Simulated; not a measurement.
# What r²SCAN and CCSD(T) cost for C3H6F2O2Se

C3H6F2O2Se (SMILES O=[SeH]C(F)(F)CCO) has 14 atoms, and is taken here as neutral and with spin multiplicity 1. A run at the CCSD(T)/def2-SVP level (160 basis functions) needed 97 s, on 4 threads of an Arm Neoverse V1. Every run below took under five minutes.

Neighbour distances include: Se–O 1.65 Å, C–Se 2.06 Å, C–F 1.35 to 1.36 Å, C–O 1.41 Å. Single points, computed with an electronic-structure code. Each one ran with 4 threads of an Arm Neoverse V1.

| Method | Basis | Energy (hartree) | Correlation energy (hartree) | Wall time | Notes |
| --- | --- | --- | --- | --- | --- |
| MP2 | def2-TZVPP (349 functions) | −2867.41046 | −1.76934 | 14 s | 16 frozen orbitals |
| CCSD(T) | def2-SVP (160 functions) | −2866.24297 | −1.48546 | 97 s | 16 frozen orbitals |

No ratio is drawn from the two times, since the runs differ in settings.

Another geometry was used too. Neighbour distances include: Se–O 1.58 Å, C–Se 2.05 Å, C–F 1.34 to 1.36 Å, C–O 1.41 Å. Single point, computed with an electronic-structure code. Settings: def2-SVP (160 functions); no search from other starts. r²SCAN-D4 took 2.7 s on 4 threads of an Arm Neoverse V1. Result: energy −2868.63383 hartree.

The CCSD(T)/def2-SVP run was launched with `dft run input.yaml --threads 4 --pin off --max-ram 7830MiB --events-out events.jsonl --progress --plain --runs-dir runs`.

Times are wall-clock times, each measured once on a shared host, where other jobs can slow it. The program was a development build of December 2026, and later builds may differ in speed. Unless noted, its times include a search for a lower state from other starts. The results hold for the settings shown, and need not be converged.
